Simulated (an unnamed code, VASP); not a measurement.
# GaP at 4 levels of theory: results, times and hardware

The system is a crystal of composition GaP. A run at the HSE06 level (4 atoms, 6×6×2 k mesh) took 82 min in VASP, with 1 MPI rank on an Intel Xeon Platinum 8259CL (Cascade Lake).

Cell: 4 atoms, space group P6_3/mmc, edges of 3.597, 3.597 and 6.031 Å, angles of 90°, 90° and 120°, 16.89 Å³ per atom. Single points with forces and stress, computed with VASP 6.6.1. Settings: no spin polarisation.

| Method | Basis | k mesh | Gap (eV) | Pressure (GPa) | Wall time | Hardware | Notes |
| --- | --- | --- | --- | --- | --- | --- | --- |
| PBE | PAW (Ga_d, P), 520 eV | 12×12×4 | none | 2.4 | 57 s | 1 MPI rank, AMD EPYC 9R45 (Zen 5) |  |
| r²SCAN | PAW (Ga_d, P), 520 eV | 12×12×4 | none | −0.1 | 4.5 min | 1 MPI rank, AMD EPYC 9R45 (Zen 5) |  |
| HF | PAW (Ga_d, P), 400 eV | 6×6×2 | none | 4.5 | 47 min | 1 MPI rank, Intel Xeon | also fields on a grid |
| HSE06 | PAW (Ga_d, P), 400 eV | 6×6×2 | none | −0.8 | 82 min | 1 MPI rank, Intel Xeon Platinum 8259CL (Cascade Lake) |  |

On like hardware and at like settings, r²SCAN took about 4.8 times as long as PBE. No ratio to PBE is drawn for HSE06, since the runs differ in hardware and settings. The times of r²SCAN, HF and HSE06 include a first step with PBE, which took 49 s, 8.8 s and 33 s.

Starting cell: 4 atoms, space group P6_3/mmc, edges of 3.618, 3.618 and 6.110 Å, angles of 90°, 90° and 120°, 17.32 Å³ per atom. Relaxation of cell and atoms, run with the unnamed code. Settings: plane waves to 500 eV with PAW; a 12×12×4 k mesh; no spin polarisation; r²SCAN. Result: relaxed volume 16.89 Å³/atom, no gap.

Each step of the HSE06 run was launched with `mpirun -np 1 vasp_std > vasp.out`.

Each time is the wall time of a single run on a shared host, where other jobs can slow it. The unnamed code was a development build of December 2026. The 6×6×2 mesh is coarse, and a denser one would cost more. The results hold for the settings shown, and need not be converged.
